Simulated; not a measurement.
# The cost of calculations on BSi2H3O

BSi2H3O has 7 atoms, and is taken here as neutral and with spin multiplicity 1. A run at the CCSD(T)/def2-TZVP level (154 basis functions) finished in 20 s, on 2 threads of an Arm Neoverse V1.

Neighbour distances include: Si–Si 2.39 Å, Si–O 1.74 Å, B–Si 2.15 to 2.40 Å, B–O 1.36 Å. Single points, run with an electronic-structure code. Each one ran with 2 threads of an Arm Neoverse V1.
- PBE0 (def2-TZVPD, 190 functions; also forces): 5.4 s; energy −680.53551 hartree, HOMO–LUMO gap 2.66 eV, dipole 0.86 D
- CCSD(T) (def2-TZVP, 154 functions; 12 frozen orbitals): 20 s; energy −679.79624 hartree, correlation energy −0.59607 hartree

No cost ratio is given, since the runs differ in settings.

The CCSD(T)/def2-TZVP run was launched with `dft run input.yaml --threads 2 --pin off --max-ram 4350MiB --events-out events.jsonl --progress --plain --runs-dir runs`.

Times are wall-clock times, each measured once on a host shared with other jobs, which makes it rough. The times of the program are those of a development build of December 2026. Unless noted, its times include a search for a lower state from other starts. The results hold for the settings shown, and need not be converged.
